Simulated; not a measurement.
Timings for AlGeSiH3F: HF and r²SCAN

AlGeSiH3F has 7 atoms, and is taken here with a charge of +1 and with spin multiplicity 1. A run at the r²SCAN-D4/def2-SVP level (97 basis functions) finished in 1.8 s, on 1 thread of an Intel Xeon 6975P-C (Granite Rapids). Every run below took under ten seconds.

Neighbour distances include: Ge–Si 2.50 Å, Ge–F 2.18 Å, Al–Si 2.60 Å, Al–F 1.80 Å. Single points, run with an electronic-structure code. Hardware for each run: 1 thread of an Intel Xeon 6975P-C (Granite Rapids).

Method     Basis                    Energy (hartree)  HOMO–LUMO gap (eV)  Wall time  Notes
r²SCAN-D4  def2-SVP (97 functions)  −2709.64682       1.31                1.8 s      no search from other starts
HF         STO-3G (44 functions)    −2675.91866       –                   0.30 s

No cost ratio is given, since the runs differ in settings.

The r²SCAN-D4/def2-SVP run was launched with:
    dft run input.yaml --threads 1 --pin off --max-ram 2610MiB --events-out events.jsonl --progress --plain --runs-dir runs

Each time is the wall time of a single run on a host shared with other jobs, which makes it rough. The program was a development build of December 2026, and later builds may differ in speed. Unless noted, its times include a search for a lower state from other starts. Results belong to these settings; their convergence is not shown here.
